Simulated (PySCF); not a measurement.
# How long does PBE0 take for C5H7GeNO?

C5H7GeNO (SMILES [GeH3][O]c1ccncc1) has 15 atoms, and is taken here as neutral and with spin multiplicity 1. A TDDFT calculation at the PBE0/def2-SVPD level (237 basis functions) needed 68 s in PySCF, on 1 thread of an Arm Neoverse V1. Every run below took under five minutes.

Neighbour distances include: Ge–O 1.81 Å, C–O 1.34 Å, C–N 1.33 Å, C–C 1.39 to 1.40 Å. TDDFT calculation with polarisability, computed with PySCF 2.14.0 (with in-house routines). Settings: def2-SVPD (237 functions); density fitting; continuum solvent, acetone. ωB97X-D (6 singlets) took 80 s on 1 thread of an AMD EPYC. Result: lowest singlet excitation 5.55 eV, HOMO–LUMO gap 10.32 eV.

Another geometry was used too. Neighbour distances include: Ge–O 1.77 Å, C–O 1.35 Å, C–N 1.32 Å, C–C 1.38 to 1.39 Å. TDDFT calculation with polarisability, run with PySCF 2.14.0 (with in-house routines). Settings: def2-SVPD (237 functions); density fitting. PBE0 (6 singlets and 2 triplets) took 68 s on 1 thread of an Arm Neoverse V1. Result: lowest singlet excitation 5.12 eV, HOMO–LUMO gap 6.84 eV.

Times are wall-clock times, each measured once on a shared host, where other jobs can slow it. The results hold for the settings shown, and need not be converged.
